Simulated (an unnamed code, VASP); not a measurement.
# Mg31O33: results and run times by method

The system is a supercell of composition Mg31O33. A run at the HSE06 level (64 atoms, 1×1×1 shifted k mesh) needed 29 s in the unnamed code, on one NVIDIA GB300 GPU and 8 threads of an Arm Neoverse V2.

Cell: 64 atoms, edges of 8.429 Å, angles of 90°, 9.36 Å³ per atom. Single point with forces, populations and analysis of states, run with the unnamed code. Settings: plane waves to 420 eV with PAW; a 1×1×1 shifted k mesh; no spin polarisation; symmetry off. HSE06 took 29 s on one NVIDIA GB300 GPU and 8 threads of an Arm Neoverse V2. Result: gap 1.30 eV, largest force 0.283 eV/Å.

The cell is the same as above. Single point with forces and stress, computed with VASP 6.6.1. Settings: plane waves to 520 eV with PAW (Mg, O); a 1×1×1 shifted k mesh; no spin polarisation; symmetry off; PBEsol. Result: gap 0.06 eV, pressure −0.1 GPa, largest force 0.029 eV/Å.

A busy host probably lengthened the run of PBEsol.

The HSE06 run was launched with `dft run in.yaml --threads 8 --pin off --max-ram 118750MiB --runs-dir r --events-out ev --progress --plain --backend cuda --devices 0,`.

Times are wall-clock times, each measured once on a host shared with other jobs, which makes it rough. Other jobs may have used the GPU too. The times of the unnamed code are those of a development build of December 2026. Gaps lie between the cell's highest filled and lowest empty level on the k mesh. The 1×1×1 mesh is coarse, and a denser one would cost more. Results belong to these settings; their convergence is not shown here.
